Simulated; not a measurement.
What LDA and CCSD(T) cost for CH3F4NW

CH3F4NW (SMILES C[N]=[W]([F])([F])([F])[F]) has 10 atoms, and is taken here as neutral and with spin multiplicity 1. A run at the CCSD(T)/def2-SVP level (131 basis functions) needed 24 s, on 4 threads of an Intel Xeon Platinum 8488C (Sapphire Rapids). Every run below took under a minute.

Neighbour distances: W–F 1.87 Å, W–N 1.70 Å, C–N 1.42 Å, C–H 1.09 Å. Single points, computed with an electronic-structure code. Settings: core potential. Each one ran with 4 threads of an Intel Xeon Platinum 8488C (Sapphire Rapids).

Method     Basis                       Energy (hartree)  Correlation energy (hartree)  HOMO–LUMO gap (eV)  Dipole (D)  Wall time  Notes
LDA        def2-TZVPP (284 functions)  −558.18728        –                             3.84                –           1.8 s
revPBE-D4  def2-TZVPP (284 functions)  −561.54976        –                             3.96                –           2.1 s
B97M-V     def2-TZVPP (284 functions)  −561.46445        –                             4.40                –           9.0 s
r²SCAN-D4  def2-TZVPP (284 functions)  −561.44977        –                             4.31                3.45        4.6 s      also forces
HSE06-D4   def2-TZVPP (284 functions)  −561.08729        –                             5.44                –           4.3 s
LC-ωPBE    def2-TZVPP (284 functions)  −561.34593        –                             11.37               –           3.4 s
PBE0-D4    def2-TZVPP (284 functions)  −561.10917        –                             6.23                –           3.3 s
B2PLYP     def2-TZVPP (284 functions)  −561.21270        –                             –                   –           7.0 s      6 frozen orbitals
MP2        def2-TZVPP (284 functions)  −560.52702        −1.89030                      –                   –           4.8 s      6 frozen orbitals
RPA@PBE    def2-TZVPP (284 functions)  −561.27410        −2.76563                      –                   –           9.5 s      6 frozen orbitals
CCSD(T)    def2-SVP (131 functions)    −559.43968        −1.45720                      –                   –           24 s       6 frozen orbitals

At the same numerical settings on the same kind of machine, B2PLYP/def2-TZVPP took about 3.9 times as long as LDA/def2-TZVPP, MP2/def2-TZVPP about 2.7 times and RPA@PBE/def2-TZVPP about 5.3 times. No ratio to LDA/def2-TZVPP is drawn for r²SCAN-D4/def2-TZVPP or CCSD(T)/def2-SVP, since the runs differ in settings.

The CCSD(T)/def2-SVP run was launched with:
    dft run in.yaml --threads 4 --pin off --events-out ev --progress --plain --max-ram 11315MiB

Each time is the wall time of a single run on a shared host, where other jobs can slow it. The times of the program are those of a development build of December 2026. Unless noted, its times include a search for a lower state from other starts. Results belong to these settings; their convergence is not shown here.
